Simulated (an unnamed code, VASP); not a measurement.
# HfIn4SiO6: results and run times by method

The system is a crystal of composition HfIn4SiO6. A run at the HSE06 level (12 atoms, 3×3×1 k mesh) took 7.7 min in VASP, on one NVIDIA H100 GPU and 1 MPI rank on an Intel Xeon Platinum 8481C (Sapphire Rapids).

Cell: 12 atoms, space group P312, edges of 5.277, 5.277 and 10.559 Å, angles of 90°, 90° and 120°, 21.22 Å³ per atom. Single points with forces and stress, computed with VASP 6.6.1. Settings: plane waves to 520 eV with PAW (Hf_pv, In_d, O, Si); no spin polarisation.
- PBE (6×6×2 mesh): 2.8 min with 1 MPI rank on an Intel Xeon 6975P-C (Granite Rapids); gap 0.09 eV, pressure −0.4 GPa, largest force 0.150 eV/Å
- r²SCAN (6×6×3 mesh): 34 min with 1 MPI rank on an Intel Xeon; no gap, pressure −3.3 GPa, largest force 0.255 eV/Å
- HSE06 (3×3×1 mesh; PRECFOCK = Fast): 7.7 min on one NVIDIA H100 GPU and 1 MPI rank on an Intel Xeon Platinum 8481C (Sapphire Rapids); gap 0.22 eV, pressure −3.3 GPa, largest force 0.346 eV/Å
- r²SCANh (3×3×1 mesh; PRECFOCK = Fast): 16 min with 2 MPI ranks on an AMD EPYC 7R13 (Zen 3); gap 0.34 eV, pressure −4.0 GPa, largest force 0.370 eV/Å

No ratio to PBE is drawn for r²SCAN, HSE06 or r²SCANh, since the runs differ in hardware and settings. The times of r²SCAN, HSE06 and r²SCANh include a first step with PBE, which took 9.5 min, 41 s and 52 s.

The starting cell is the same as above. Relaxations of cell and atoms, computed with the unnamed code. Settings: a 4×4×2 k mesh; no spin polarisation. Each run used 8 threads of an Arm Neoverse V2.
- PBE-D4 (plane waves to 420 eV with PAW; also fields on a grid): relaxed volume 19.79 Å³/atom, no gap
- r²SCAN (plane waves to 500 eV with PAW): relaxed volume 19.56 Å³/atom, no gap

Each step of the HSE06 run was launched with `mpirun -np 1 vasp_std > vasp.out`.

Times are wall-clock times, each measured once on a host shared with other jobs, which makes it rough. Other jobs may have used the GPU too. The unnamed code was a development build of December 2026. Gaps are read on the k mesh, which can miss the band edges. The results hold for the settings shown, and need not be converged.
